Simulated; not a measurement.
# CH7BSiZn at 2 levels of theory: results, times and hardware

CH7BSiZn has 11 atoms, and is taken here as neutral and with spin multiplicity 3, which need not be its ground state. A run at the PBE0/def2-TZVPD level (231 basis functions) took 43 s, on 2 threads of an AMD EPYC (Zen 3). Every run below took under a minute.

Neighbour distances include: Zn–B 2.38 Å, Si–C 1.88 Å, B–C 1.57 Å, Si–H 1.50 Å. Single point, run with an electronic-structure code. Settings: def2-TZVPD (231 functions); unrestricted. PBE0 took 43 s on 2 threads of an AMD EPYC (Zen 3). Result: energy −2135.50306 hartree.

Another geometry was used too. Neighbour distances include: Zn–B 2.12 Å, Si–C 1.90 Å, B–C 1.59 Å, Si–H 1.47 Å. Single point, run with an electronic-structure code. Settings: def2-SVP (112 functions); unrestricted; no search from other starts. r²SCAN-D4 took 9.6 s on 2 threads of an AMD EPYC (Zen 3). Result: energy −2135.44721 hartree.

The PBE0/def2-TZVPD run was launched with `dft run input.yaml --threads 2 --pin off --max-ram 4350MiB --events-out events.jsonl --progress --plain --runs-dir runs`.

Times are wall-clock times, each measured once on a shared host, where other jobs can slow it. The times of the program are those of a development build of December 2026. Unless noted, its times include a search for a lower state from other starts. The results hold for the settings shown, and need not be converged.
